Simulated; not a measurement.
# What PBE and r²SCAN cost for WNiO4

The system is a crystal of composition WNiO4. A run at the r²SCAN level (6 atoms, 12×12×4 k mesh) finished in 41 s, on 1 thread of an Arm Neoverse V1. Every run below took under five minutes.

Cell: 6 atoms, space group P-3m1, edges of 2.871, 2.871 and 10.851 Å, angles of 90°, 90° and 120°, 12.91 Å³ per atom. Single points with forces and stress, run with an electronic-structure code. Settings: a 12×12×4 k mesh; no spin polarisation. Each run used 1 thread of an Arm Neoverse V1.
- PBE (plane waves to 420 eV with PAW; also bands on a path, DOS, Bader charges, populations and fields on a grid): 1.8 min; no gap, pressure 0.0 GPa, largest force 0.000 eV/Å
- r²SCAN (plane waves to 500 eV with PAW): 41 s; no gap, pressure −5.9 GPa, largest force 0.496 eV/Å

No ratio is drawn from the two times, since the runs differ in settings.

The r²SCAN run was launched with `dft run input.yaml --threads 1 --pin off --max-ram 2560MiB --backend cpu --events-out ev --progress --plain --runs-dir out`.

Each time is the wall time of a single run on a host shared with other jobs, which makes it rough. The program was a development build of December 2026, and later builds may differ in speed. Results belong to these settings; their convergence is not shown here.
